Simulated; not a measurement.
# Timings for LuOCl: PBE, HSE06 and more

The system is a crystal of composition LuOCl. A run at the HSE06 level (6 atoms, 4×4×2 k mesh) finished in 20 s, on 4 threads of an Arm Neoverse V2.

Cell: 6 atoms, space group P4/nmm, edges of 3.797, 3.797 and 6.575 Å, angles of 90°, 15.79 Å³ per atom. Single points with forces and stress, run with an electronic-structure code. Settings: no spin polarisation.
- PBE (plane waves to 420 eV with PAW; 4×4×4 mesh; also fields on a grid): 2.1 s on 4 threads of an Arm Neoverse V2; gap 4.98 eV, pressure 4.4 GPa, largest force 0.219 eV/Å
- r²SCAN (plane waves to 500 eV with PAW; 6×6×4 mesh; also bands on a path): 21 s on 2 threads of an Arm Neoverse N1; gap 5.54 eV, pressure 1.5 GPa, largest force 0.004 eV/Å
- HSE06 (plane waves to 420 eV with PAW; 4×4×2 mesh; also fields on a grid): 20 s on 4 threads of an Arm Neoverse V2; gap 6.52 eV, pressure 2.5 GPa, largest force 0.058 eV/Å

No ratio to PBE is drawn for r²SCAN or HSE06, since the runs differ in hardware or settings.

The HSE06 run was launched with `dft run input.yaml --threads 4 --pin off --max-ram 4608MiB --backend cpu --events-out ev --progress --plain --runs-dir out`.

Times are wall-clock times, each measured once on a shared host, where other jobs can slow it. The times of the program are those of a development build of December 2026. Gaps are read on the k mesh, which can miss the band edges. Results belong to these settings; their convergence is not shown here.
